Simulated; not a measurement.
# BPH4OCl2: results and run times by method

BPH4OCl2 has 9 atoms, and is taken here as neutral and with spin multiplicity 1. A geometry optimisation at the BHLYP-D4/def2-SVP level (102 basis functions) finished in 47 s, on 2 threads of an Arm Neoverse V2.

Neighbour distances at the start: B–Cl 1.75 to 1.76 Å, B–O 1.37 Å, P–H 1.41 Å, O–H 0.96 Å. No bond of normal length joins BHOCl2 and PH3, which come within 2.22 Å. Geometry optimisation, run with an electronic-structure code. Settings: def2-SVP (102 functions). BHLYP-D4 took 47 s on 2 threads of an Arm Neoverse V2. Result: energy −1363.84433 hartree, dipole 2.05 D.

Neighbour distances at the start: B–Cl 1.77 to 1.84 Å, B–O 1.35 Å, P–H 1.43 to 1.44 Å, O–H 0.98 Å. No bond of normal length joins BHOCl2 and PH3, which come within 2.58 Å. Geometry optimisation, run with an electronic-structure code. Settings: def2-SVP (102 functions). BLYP-D4 took 35 s on 2 threads of an Arm Neoverse V2. Result: energy −1363.85278 hartree, dipole 1.45 D.

The BHLYP-D4 run was launched with `dft run input.yaml --threads 2 --pin off --max-ram 3072MiB --backend cpu --events-out ev --progress --plain --runs-dir out`.

Each time is the wall time of a single run on a shared host, where other jobs can slow it. The times of the program are those of a development build of December 2026. Unless noted, its times include a search for a lower state from other starts. Results belong to these settings; their convergence is not shown here.
